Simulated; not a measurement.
LaTiGe3 at 2 levels of theory: results, times and hardware

The system is a crystal of composition LaTiGe3. A run at the r²SCAN level (10 atoms, 6×6×6 k mesh) took 2.2 min, on 2 threads of an Arm Neoverse N1. Every run below took under five minutes.

Cell: 10 atoms, space group P6_3/mmc, edges of 6.298, 6.298 and 5.940 Å, angles of 90°, 90° and 120°, 20.40 Å³ per atom. Single points with forces and stress, run with an electronic-structure code. Settings: no spin polarisation.

Method  Basis        k mesh  Gap (eV)  Pressure (GPa)  Largest force (eV/Å)  Wall time  Hardware                    Notes
PBE     PAW, 420 eV  3×3×4   none      1.2             0.046                 7.8 s      1 thread, Arm Neoverse V2
r²SCAN  PAW, 500 eV  6×6×6   none      0.1             0.001                 2.2 min    2 threads, Arm Neoverse N1  also Bader charges and fields on a grid

No ratio is drawn from the two times, since the runs differ in hardware and settings.

The r²SCAN run was launched with:
    dft run input.yaml --threads 2 --pin off --max-ram 4096MiB --backend cpu --events-out ev --progress --plain --runs-dir out

Times are wall-clock times, each measured once on a host shared with other jobs, which makes it rough. The program was a development build of December 2026, and later builds may differ in speed. The results hold for the settings shown, and need not be converged.
